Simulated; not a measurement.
C2H4BN: results and run times by method

C2H4BN has 8 atoms, and is taken here as neutral and with spin multiplicity 1. A run at the CCSD(T)/def2-TZVPP level (180 basis functions) needed 36 s, on 2 threads of an Arm Neoverse V2.

Neighbour distances include: C–N 1.30 to 1.50 Å, B–N 1.89 Å, B–C 1.51 to 1.57 Å, C–H 1.09 Å. Single points, run with an electronic-structure code. Each one ran with 2 threads of an Arm Neoverse V2.

Method     Basis                       Energy (hartree)  Correlation energy (hartree)  HOMO–LUMO gap (eV)  Dipole (D)  Wall time  Notes
LDA        def2-TZVPP (180 functions)  −156.73697        –                             3.39                –           1.1 s
revPBE-D4  def2-TZVPP (180 functions)  −158.17448        –                             3.54                –           1.7 s
B97M-V     def2-TZVPP (180 functions)  −158.20370        –                             4.12                –           8.0 s
r²SCAN-D4  def2-TZVPP (180 functions)  −158.10140        –                             3.95                0.92        4.1 s      also forces
HSE06-D4   def2-TZVPP (180 functions)  −157.99631        –                             5.15                –           2.4 s
PBE0-D4    def2-TZVPP (180 functions)  −158.00576        –                             5.94                –           2.3 s
ωB97X-V    def2-TZVPP (180 functions)  −158.15168        –                             10.64               –           6.5 s
B2PLYP     def2-TZVPP (180 functions)  −158.05761        –                             –                   –           4.3 s      4 frozen orbitals
MP2        def2-QZVPP (348 functions)  −157.83974        −0.66028                      –                   –           14 s       4 frozen orbitals
RPA@PBE    def2-TZVPP (180 functions)  −158.14944        −1.01680                      –                   –           3.8 s      4 frozen orbitals
CCSD(T)    def2-TZVPP (180 functions)  −157.84854        −0.67616                      –                   –           36 s       4 frozen orbitals

On like hardware and at like settings, B2PLYP/def2-TZVPP took about 4.1 times as long as LDA/def2-TZVPP, RPA@PBE/def2-TZVPP about 3.5 times and CCSD(T)/def2-TZVPP about 34 times. No ratio to LDA/def2-TZVPP is drawn for r²SCAN-D4/def2-TZVPP or MP2/def2-QZVPP, since the runs differ in settings.

The CCSD(T)/def2-TZVPP run was launched with:
    dft run in.yaml --threads 2 --pin off --events-out ev --progress --plain --max-ram 4352MiB

Each time is the wall time of a single run on a host shared with other jobs, which makes it rough. The program was a development build of December 2026, and later builds may differ in speed. Unless noted, its times include a search for a lower state from other starts. The results hold for the settings shown, and need not be converged.
